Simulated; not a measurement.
# The cost of calculations on Si2H3O

Si2H3O has 6 atoms, and is taken here as neutral and with spin multiplicity 2. A run at the CCSD(T)/def2-TZVPP level (157 basis functions) took 22 s, on 2 threads of an Intel Xeon 6975P-C (Granite Rapids). Every run below took under a minute.

Neighbour distances: Si–Si 2.32 Å, Si–O 1.84 to 1.95 Å, Si–H 1.51 to 1.52 Å, O–H 0.96 Å. Single points, run with an electronic-structure code. Settings: def2-TZVPP (157 functions); unrestricted. Hardware for each run: 2 threads of an Intel Xeon 6975P-C (Granite Rapids).

| Method | Energy (hartree) | Correlation energy (hartree) | Wall time | Notes |
| --- | --- | --- | --- | --- |
| PBE-D4 | −655.62889 | – | 1.6 s |  |
| r²SCAN-D4 | −655.90732 | – | 3.0 s |  |
| B3LYP-D4 | −656.04879 | – | 2.1 s |  |
| PBE0-D4 | −655.67649 | – | 2.2 s |  |
| ωB97M-V | −655.92983 | – | 6.0 s |  |
| CCSD(T) | −654.96934 | −0.50832 | 22 s | 11 frozen orbitals |

No ratio to PBE-D4 is drawn for the higher levels, because of different settings or searches for a lower state.

The CCSD(T) run was launched with `dft run in.yaml --threads 2 --pin off --events-out ev --progress --plain --max-ram 4352MiB`.

Each time is the wall time of a single run on a shared host, where other jobs can slow it. The times of the program are those of a development build of December 2026. Unless noted, its times include a search for a lower state from other starts. The results hold for the settings shown, and need not be converged.
